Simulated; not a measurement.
# MgSiNH2Br at 2 levels of theory: results, times and hardware

MgSiNH2Br (SMILES N=[SiH][Mg][Br]) has 6 atoms, and is taken here as neutral and with spin multiplicity 1. A run at the r²SCAN-D4/def2-SVP level (92 basis functions) needed 4.8 s, on 2 threads of an Intel Xeon at 2.5 GHz (Skylake/Cascade Lake).

Neighbour distances include: Mg–Br 2.41 Å, Mg–Si 2.48 Å, Si–N 1.62 Å, Si–H 1.49 Å. Single points, computed with an electronic-structure code. Hardware for each run: 2 threads of an Intel Xeon at 2.5 GHz (Skylake/Cascade Lake).

| Method | Basis | Energy (hartree) | Wall time | Notes |
| --- | --- | --- | --- | --- |
| r²SCAN-D4 | def2-SVP (92 functions) | −3119.10342 | 4.8 s | no search from other starts |
| HF | STO-3G (43 functions) | −3082.27353 | 1.1 s |  |

No cost ratio is given, since the runs differ in settings.

The r²SCAN-D4/def2-SVP run was launched with `dft run input.yaml --threads 2 --pin off --max-ram 4350MiB --events-out events.jsonl --progress --plain --runs-dir runs`.

Times are wall-clock times, each measured once on a host shared with other jobs, which makes it rough. The program was a development build of December 2026, and later builds may differ in speed. Unless noted, its times include a search for a lower state from other starts. The results hold for the settings shown, and need not be converged.
